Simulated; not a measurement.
# How long does CCSD(T) take for C5H6OSi?

C5H6OSi (SMILES O=C1C=CC=C[SiH2]1) has 13 atoms, and is taken here as neutral and with spin multiplicity 1. A run at the CCSD(T)/def2-SVP level (132 basis functions) finished in 17 s, on 4 threads of an Arm Neoverse V2. Every run below took under a minute.

Neighbour distances include: Si–C 1.87 to 1.93 Å, C–O 1.22 Å, C–C 1.35 to 1.48 Å, Si–H 1.49 Å. Single points, run with an electronic-structure code. Each run used 4 threads of an Arm Neoverse V2.
- MP2 (def2-TZVPP, 312 functions; 11 frozen orbitals): 8.4 s; energy −557.81987 hartree, correlation energy −1.12356 hartree
- CCSD(T) (def2-SVP, 132 functions; 11 frozen orbitals): 17 s; energy −557.29955 hartree, correlation energy −1.00955 hartree

No cost ratio is given, since the runs differ in settings.

Another geometry was used too. Neighbour distances include: Si–C 1.88 to 1.92 Å, C–O 1.22 Å, C–C 1.34 to 1.46 Å, Si–H 1.46 Å. Single point, computed with an electronic-structure code. Settings: def2-SVP (132 functions); no search from other starts. r²SCAN-D4 took 1.7 s on 4 threads of an Arm Neoverse V2. Result: energy −558.34092 hartree.

The CCSD(T)/def2-SVP run was launched with `dft run input.yaml --threads 4 --pin off --max-ram 7830MiB --events-out events.jsonl --progress --plain --runs-dir runs`.

Times are wall-clock times, each measured once on a host shared with other jobs, which makes it rough. The program was a development build of December 2026, and later builds may differ in speed. Unless noted, its times include a search for a lower state from other starts. Results belong to these settings; their convergence is not shown here.
